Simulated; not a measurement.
# CHGeO2: results and run times by method

CHGeO2 has 5 atoms, and is taken here as neutral and with spin multiplicity 2. A run at the CCSD(T)/def2-SVP level (79 basis functions) took 12 s, on 1 thread of an Arm Neoverse V1. Every run below took under a minute.

Neighbour distances: Ge–O 2.08 Å, Ge–C 2.43 Å, C–O 1.27 Å, C–H 1.11 Å. Single points, computed with an electronic-structure code. Settings: unrestricted. Each one ran with 1 thread of an Arm Neoverse V1.

| Method | Basis | Energy (hartree) | Correlation energy (hartree) | Dipole (D) | Wall time | Notes |
| --- | --- | --- | --- | --- | --- | --- |
| PBE0 | def2-TZVPD (180 functions) | −2265.77633 | – | 0.42 | 15 s | also forces |
| MP2 | def2-TZVPP (155 functions) | −2264.46067 | −0.82549 | – | 15 s | 12 frozen orbitals |
| CCSD(T) | def2-SVP (79 functions) | −2263.85253 | −0.71417 | – | 12 s | 12 frozen orbitals |

No ratio to PBE0/def2-TZVPD is drawn for MP2/def2-TZVPP or CCSD(T)/def2-SVP, since the runs differ in settings.

Another geometry was used too. Neighbour distances: Ge–O 2.03 to 2.04 Å, Ge–C 2.12 Å, C–O 1.29 Å, C–H 1.09 Å. Single point, run with an electronic-structure code. Settings: def2-SVP (79 functions); unrestricted; no search from other starts. r²SCAN-D4 took 4.5 s on 1 thread of an Arm Neoverse V1. Result: energy −2265.61843 hartree.

The CCSD(T)/def2-SVP run was launched with `dft run input.yaml --threads 1 --pin off --max-ram 2610MiB --events-out events.jsonl --progress --plain --runs-dir runs`.

Each time is the wall time of a single run on a shared host, where other jobs can slow it. The program was a development build of December 2026, and later builds may differ in speed. Unless noted, its times include a search for a lower state from other starts. Results belong to these settings; their convergence is not shown here.
